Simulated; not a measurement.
# How long does CCSD(T) take for Li7?

Li7 has 7 atoms, and is taken here with a charge of −1 and with spin multiplicity 1. A run at the CCSD(T)/def2-TZVPPD level (154 basis functions) needed 17 s, on 4 threads of an Arm Neoverse V2, building on an earlier run. Every run below took under a minute.

Neighbour distances: Li–Li 2.90 to 3.02 Å. Single points, run with an electronic-structure code. Settings: no search from other starts. Each run used 4 threads of an Arm Neoverse V2.

| Method | Basis | Energy (hartree) | Correlation energy (hartree) | HOMO–LUMO gap (eV) | Wall time | Notes |
| --- | --- | --- | --- | --- | --- | --- |
| LDA | def2-TZVPD (119 functions) | −51.70229 | – | 0.44 | 0.55 s | started from an earlier run |
| PBE | def2-TZVPD (119 functions) | −52.49999 | – | 0.48 | 0.95 s | started from an earlier run |
| r²SCAN | def2-TZVPD (119 functions) | −52.61092 | – | 0.57 | 2.5 s | started from an earlier run; also forces |
| HF | 6-31G (63 functions) | −52.09567 | – | 3.74 | 0.15 s |  |
| B3LYP | def2-TZVPD (119 functions) | −52.68537 | – | 1.07 | 1.1 s | started from an earlier run |
| HSE06 | def2-TZVPD (119 functions) | −52.51747 | – | 0.68 | 1.1 s | started from an earlier run |
| r²SCANh | def2-TZVPD (119 functions) | −52.60829 | – | 0.85 | 2.3 s | started from an earlier run |
| PBE-QIDH | def2-TZVPD (119 functions) | −52.53383 | – | – | 1.6 s | no frozen orbitals; started from an earlier run |
| MP2 | def2-TZVPD (119 functions) | −52.44990 | −0.33977 | – | 0.65 s | no frozen orbitals; started from an earlier run |
| RPA@PBE | def2-TZVPD (119 functions) | −52.79903 | −0.70963 | – | 2.1 s | no frozen orbitals; started from an earlier run |
| CCSD(T) | def2-TZVPPD (154 functions) | −52.54091 | −0.42918 | – | 17 s | no frozen orbitals; started from an earlier run |

No ratio to PBE/def2-TZVPD is drawn for the higher levels, because of different settings or a start from an earlier run. The highest filled level lies above zero in at least one run, where the extra charge is then held only by the finite basis.

The CCSD(T)/def2-TZVPPD run was launched with `dft run in.yaml --threads 4 --pin off --events-out ev --progress --plain --max-ram 3916MiB`.

Times are wall-clock times, each measured once on a shared host, where other jobs can slow it. The times of the program are those of a development build of December 2026. Results belong to these settings; their convergence is not shown here.
